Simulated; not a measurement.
# The cost of calculations on CH7BOS

CH7BOS (SMILES [OH2+][BH2-]CS) has 11 atoms, and is taken here as neutral and with spin multiplicity 1. A run at the r²SCAN-D4/def2-SVP level (95 basis functions) needed 1.7 s, on 2 threads of an Arm Neoverse V1. Every run below took under ten seconds.

Neighbour distances include: C–S 1.85 Å, B–O 1.63 Å, B–C 1.63 Å, S–H 1.33 Å. Single points, computed with an electronic-structure code. Each run used 2 threads of an Arm Neoverse V1.
- r²SCAN-D4 (def2-SVP, 95 functions; no search from other starts): 1.7 s; energy −540.23723 hartree
- HF (STO-3G, 31 functions): 0.14 s; energy −532.86688 hartree

No ratio is drawn from the two times, since the runs differ in settings.

The r²SCAN-D4/def2-SVP run was launched with `dft run input.yaml --threads 2 --pin off --max-ram 4350MiB --events-out events.jsonl --progress --plain --runs-dir runs`.

Each time is the wall time of a single run on a shared host, where other jobs can slow it. The program was a development build of December 2026, and later builds may differ in speed. Unless noted, its times include a search for a lower state from other starts. The results hold for the settings shown, and need not be converged.
